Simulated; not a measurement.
# How long does CCSD(T) take for C3H5GeNO?

C3H5GeNO (SMILES [GeH3][c]1ncco1) has 11 atoms, and is taken here as neutral and with spin multiplicity 1. A run at the CCSD(T)/def2-SVP level (127 basis functions) took 13 s, on 2 threads of an Intel Xeon 6975P-C (Granite Rapids).

Neighbour distances include: Ge–C 1.96 Å, C–O 1.37 to 1.38 Å, C–N 1.31 to 1.39 Å, C–C 1.37 Å. Single points, run with an electronic-structure code. Each one ran with 2 threads of an Intel Xeon 6975P-C (Granite Rapids).

| Method | Basis | Energy (hartree) | Correlation energy (hartree) | Wall time | Notes |
| --- | --- | --- | --- | --- | --- |
| MP2 | def2-TZVPP (273 functions) | −2322.41173 | −1.16349 | 11 s | 14 frozen orbitals |
| CCSD(T) | def2-SVP (127 functions) | −2321.73276 | −1.03195 | 13 s | 14 frozen orbitals |

No ratio is drawn from the two times, since the runs differ in settings.

Another geometry was used too. Neighbour distances include: Ge–C 1.92 Å, C–O 1.34 to 1.35 Å, C–N 1.30 to 1.36 Å, C–C 1.36 Å. Single point, run with an electronic-structure code. Settings: def2-SVP (127 functions); no search from other starts. r²SCAN-D4 took 1.8 s on 2 threads of an Intel Xeon 6975P-C (Granite Rapids). Result: energy −2323.68683 hartree, HOMO–LUMO gap 5.19 eV.

The CCSD(T)/def2-SVP run was launched with `dft run input.yaml --threads 2 --pin off --max-ram 5220MiB --events-out events.jsonl --progress --plain --runs-dir runs`.

Times are wall-clock times, each measured once on a shared host, where other jobs can slow it. The program was a development build of December 2026, and later builds may differ in speed. Unless noted, its times include a search for a lower state from other starts. Results belong to these settings; their convergence is not shown here.
